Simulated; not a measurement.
# AlSi2ClF: results and run times by method

AlSi2ClF (SMILES F[Si]1=[Si+][Al]1[Cl]) has 5 atoms, and is taken here with a charge of +1 and with spin multiplicity 3, which need not be its ground state. A run at the r²SCAN-D4/def2-SVP level (86 basis functions) finished in 7.2 s, on 1 thread of an AMD EPYC 7R43 (Zen 3).

Neighbour distances: Al–Cl 2.01 Å, Si–Si 2.36 Å, Al–Si 2.45 to 2.58 Å, Si–F 1.62 Å. Single points, computed with an electronic-structure code. Settings: unrestricted. Each one ran with 1 thread of an AMD EPYC 7R43 (Zen 3).
- r²SCAN-D4 (def2-SVP, 86 functions; no search from other starts): 7.2 s; energy −1380.58659 hartree
- HF (STO-3G, 41 functions): 1.6 s; energy −1362.68507 hartree

No ratio is drawn from the two times, since the runs differ in settings.

The r²SCAN-D4/def2-SVP run was launched with `dft run input.yaml --threads 1 --pin off --max-ram 2610MiB --events-out events.jsonl --progress --plain --runs-dir runs`.

Each time is the wall time of a single run on a host shared with other jobs, which makes it rough. The times of the program are those of a development build of December 2026. Unless noted, its times include a search for a lower state from other starts. The results hold for the settings shown, and need not be converged.
